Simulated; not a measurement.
# SiHSeS at 6 levels of theory: results, times and hardware

SiHSeS (SMILES S=[SiH][Se-]) has 4 atoms, and is taken here with a charge of −1 and with spin multiplicity 1. A run at the CCSD(T)/def2-TZVPPD level (173 basis functions) finished in 34 s, on 2 threads of an Arm Neoverse V2. Every run below took under a minute.

Neighbour distances: Si–Se 2.14 Å, Si–S 1.99 Å, Si–H 1.50 Å. Single points, run with an electronic-structure code. Settings: def2-TZVPPD (173 functions). Hardware for each run: 2 threads of an Arm Neoverse V2.

| Method | Energy (hartree) | Correlation energy (hartree) | HOMO–LUMO gap (eV) | Wall time | Notes |
| --- | --- | --- | --- | --- | --- |
| PBE-D4 | −3089.33725 | – | – | 1.8 s |  |
| r²SCAN-D4 | −3089.94850 | – | – | 3.9 s |  |
| B3LYP-D4 | −3090.09030 | – | – | 3.0 s |  |
| PBE0-D4 | −3089.46937 | – | 4.75 | 3.0 s |  |
| ωB97M-V | −3089.83417 | – | – | 9.5 s |  |
| CCSD(T) | −3087.65381 | −0.61262 | – | 34 s | 19 frozen orbitals |

With matching settings and hardware, r²SCAN-D4 took about 2.2 times as long as PBE-D4, ωB97M-V about 5.4 times and CCSD(T) about 19 times.

The CCSD(T) run was launched with `dft run in.yaml --threads 2 --pin off --events-out ev --progress --plain --max-ram 4352MiB`.

Times are wall-clock times, each measured once on a host shared with other jobs, which makes it rough. The times of the program are those of a development build of December 2026. Unless noted, its times include a search for a lower state from other starts. Results belong to these settings; their convergence is not shown here.
